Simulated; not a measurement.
# MoB31N32 at 2 levels of theory: results, times and hardware

The system is a supercell of composition MoB31N32. A run at the HSE06 level (64 atoms, 1×1×1 shifted k mesh) took 1.9 min, on 7 threads of an Arm Neoverse V2.

Cell: 64 atoms, edges of 7.212 Å, angles of 90°, 5.86 Å³ per atom. Single points with forces, populations and analysis of states, run with an electronic-structure code. Settings: a 1×1×1 shifted k mesh; spin-polarised; symmetry off. Hardware for each run: 7 threads of an Arm Neoverse V2.

| Method | Basis | Gap (eV) | Largest force (eV/Å) | Net moment (μB) | Wall time |
| --- | --- | --- | --- | --- | --- |
| r²SCAN | PAW, 500 eV | 0.86 | 0.282 | 1.00 | 31 s |
| HSE06 | PAW, 420 eV | 2.13 | 0.311 | 1.00 | 1.9 min |

No cost ratio is given, since the runs differ in settings.

The HSE06 run was launched with `dft run in.yaml --threads 7 --pin off --max-ram 13300MiB --runs-dir r --events-out ev --progress --plain`.

Times are wall-clock times, each measured once on a shared host, where other jobs can slow it. The program was a development build of December 2026, and later builds may differ in speed. With spin, its times can include a search for a lower state. Gaps lie between the cell's highest filled and lowest empty level on the k mesh. The 1×1×1 mesh is coarse, and a denser one would cost more. The results hold for the settings shown, and need not be converged.
